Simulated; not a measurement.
The cost of calculations on CH2BF2

CH2BF2 has 6 atoms, and is taken here with a charge of +1 and with spin multiplicity 1. A run at the CCSD(T)/def2-TZVPP level (152 basis functions) finished in 23 s, on 2 threads of an Arm Neoverse V1. Every run below took under a minute.

Neighbour distances include: C–F 1.53 Å, B–F 1.25 Å, B–C 1.41 Å, F–H 0.95 Å. Single points, computed with an electronic-structure code. Settings: def2-TZVPP (152 functions). Each one ran with 2 threads of an Arm Neoverse V1.

Method     Energy (hartree)  Correlation energy (hartree)  HOMO–LUMO gap (eV)  Wall time  Notes
PBE-D4     −263.27018        –                             –                   1.1 s
r²SCAN-D4  −263.42350        –                             –                   2.2 s
B3LYP-D4   −263.55851        –                             –                   1.6 s
PBE0-D4    −263.27368        –                             4.61                1.4 s
ωB97M-V    −263.47581        –                             –                   5.5 s
CCSD(T)    −263.09560        −0.77142                      –                   23 s       4 frozen orbitals

On like hardware and at like settings, r²SCAN-D4 took about 1.9 times as long as PBE-D4, ωB97M-V about 4.8 times and CCSD(T) about 20 times.

The CCSD(T) run was launched with:
    dft run in.yaml --threads 2 --pin off --events-out ev --progress --plain --max-ram 4352MiB

Each time is the wall time of a single run on a shared host, where other jobs can slow it. The times of the program are those of a development build of December 2026. Unless noted, its times include a search for a lower state from other starts. Results belong to these settings; their convergence is not shown here.
